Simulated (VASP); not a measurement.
LaIrB at 2 levels of theory: results, times and hardware

The system is a crystal of composition LaIrB. A run at the PBE0 level (6 atoms, 3×3×2 k mesh) took 12 min in VASP, with 1 MPI rank on an Intel Xeon Platinum 8375C (Ice Lake).

Cell: 6 atoms, space group P4/nmm, edges of 4.010, 4.010 and 6.740 Å, angles of 90°, 18.06 Å³ per atom. Single points with forces and stress, run with VASP 6.6.1. Settings: no spin polarisation.

Method  Basis                    k mesh  Gap (eV)  Pressure (GPa)  Largest force (eV/Å)  Wall time  Hardware                                                 Notes
PBE     PAW (B, Ir, La), 500 eV  6×6×4   none      0.1             1.163                 2.5 min    1 MPI rank, Intel Xeon Platinum 8481C (Sapphire Rapids)
PBE0    PAW (B, Ir, La), 520 eV  3×3×2   none      −2.1            1.315                 12 min     1 MPI rank, Intel Xeon Platinum 8375C (Ice Lake)         PRECFOCK = Fast

No ratio is drawn from the two times, since the runs differ in hardware and settings. The forces show that the atoms are well away from equilibrium. The time of PBE0 includes a first step with PBE, which took 23 s.

Each step of the PBE0 run was launched with:
    mpirun -np 1 vasp_std > vasp.out

Times are wall-clock times, each measured once on a shared host, where other jobs can slow it. The 3×3×2 mesh is coarse, and a denser one would cost more. The results hold for the settings shown, and need not be converged.
